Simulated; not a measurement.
# Timings for WGa31As32: PBEsol and HSE06

The system is a supercell of composition WGa31As32. A run at the HSE06 level (64 atoms, 1×1×1 shifted k mesh) finished in 88 s, on one NVIDIA GB200 GPU and 8 threads of an Arm Neoverse V2. Every run below took under five minutes.

Cell: 64 atoms, edges of 11.320 Å, angles of 90°, 22.67 Å³ per atom. Single point with forces, populations and analysis of states, computed with an electronic-structure code. Settings: plane waves to 420 eV with PAW; a 1×1×1 shifted k mesh; spin-polarised; symmetry off. HSE06 took 88 s on one NVIDIA GB200 GPU and 8 threads of an Arm Neoverse V2. Result: largest force 0.366 eV/Å.

At one k point in this cell, the results of HSE06 may be off.

Starting cell: 64 atoms, edges of 11.320 Å, angles of 90°, 22.67 Å³ per atom. Its atoms' positions may differ from those above. Relaxation of the atoms, computed with an electronic-structure code. Further output: populations. Settings: plane waves to 420 eV with PAW; a 1×1×1 shifted k mesh; spin-polarised; symmetry off. PBEsol took 12 s on one NVIDIA GB200 GPU and 8 threads of an Arm Neoverse V2. Result: gap 0.06 eV, net moment 1.00 μB.

The HSE06 run was launched with `dft run in.yaml --threads 8 --pin off --max-ram 118750MiB --runs-dir r --events-out ev --progress --plain --backend cuda --devices 0, --max-vram 170GiB`.

Each time is the wall time of a single run on a host shared with other jobs, which makes it rough. Other jobs may have used the GPU too. The times of the program are those of a development build of December 2026. With spin, its times can include a search for a lower state. Gaps lie between the cell's highest filled and lowest empty level on the k mesh. Results belong to these settings; their convergence is not shown here.
